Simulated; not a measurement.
Timings for As2S: PBE, CCSD(T) and more

As2S has 3 atoms, and is taken here as neutral and with spin multiplicity 5, which need not be its ground state. A run at the CCSD(T)/def2-TZVPP level (138 basis functions) needed 34 s, on 4 threads of an Arm Neoverse N1, building on an earlier run. Every run below took under a minute.

Neighbour distances: As–S 2.21 Å. Single points, computed with an electronic-structure code. Settings: unrestricted; no search from other starts. Each one ran with 4 threads of an Arm Neoverse N1.

Method        Basis                       Energy (hartree)  Correlation energy (hartree)  Wall time  Notes
PBE-D4        def2-TZVP (133 functions)   −4869.08630       –                             2.4 s      started from an earlier run
revPBE-D4     def2-TZVP (133 functions)   −4869.50618       –                             2.4 s      started from an earlier run
r²SCAN-D4     def2-TZVP (133 functions)   −4869.87689       –                             6.5 s      started from an earlier run
HF            STO-3G (45 functions)       −4811.76008       –                             0.30 s
CAM-B3LYP-D4  def2-TZVP (133 functions)   −4870.17079       –                             4.9 s      started from an earlier run
PBE0-D4       def2-TZVP (133 functions)   −4869.24332       –                             4.3 s      started from an earlier run
ωB97M-V       def2-TZVP (133 functions)   −4869.64960       –                             13 s       started from an earlier run
PBE-QIDH      def2-TZVP (133 functions)   −4868.49956       –                             6.0 s      23 frozen orbitals; started from an earlier run
MP2           def2-TZVP (133 functions)   −4866.55965       −0.59600                      2.9 s      23 frozen orbitals; started from an earlier run
RPA@PBE       def2-TZVP (133 functions)   −4866.85186       −0.94856                      3.7 s      23 frozen orbitals; started from an earlier run
CCSD(T)       def2-TZVPP (138 functions)  −4866.61192       −0.64821                      34 s       23 frozen orbitals; started from an earlier run

No ratio to PBE-D4/def2-TZVP is drawn for the higher levels, because of different settings or a start from an earlier run.

The CCSD(T)/def2-TZVPP run was launched with:
    dft run in.yaml --threads 4 --pin off --events-out ev --progress --plain --max-ram 3916MiB

Each time is the wall time of a single run on a host shared with other jobs, which makes it rough. The times of the program are those of a development build of December 2026. Results belong to these settings; their convergence is not shown here.
